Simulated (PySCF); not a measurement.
# What ωB97X and TPSSh cost for TbH4S4

TbH4S4 has 9 atoms, and is taken here as neutral and with spin multiplicity 1. A run at the TPSSh level (122 basis functions) took 12 s in PySCF, on 2 threads of an Intel Xeon 6975P-C (Granite Rapids), building on an earlier run. Every run below took under a minute.

Neighbour distances: Tb–S 2.49 Å, S–H 1.36 Å. Single points with forces, run with PySCF 2.14.0. Settings: Tb lcecp-2-SVP with ECP53, S def2-SVP, H def2-SVP (122 functions); density fitting; 7 f electrons in the core, outside the multiplicity; started from an earlier run. Each one ran with 2 threads of an Intel Xeon 6975P-C (Granite Rapids).

| Method | Energy (hartree) | HOMO–LUMO gap (eV) | Wall time |
| --- | --- | --- | --- |
| TPSSh | −1638.30027 | 4.31 | 12 s |
| ωB97X | −1638.20485 | 9.54 | 13 s |

No cost ratio is given, because of a start from an earlier run.

The TPSSh run was launched with `OMP_NUM_THREADS=2 python run.py`.

Times are wall-clock times, each measured once on a shared host, where other jobs can slow it. The results hold for the settings shown, and need not be converged.
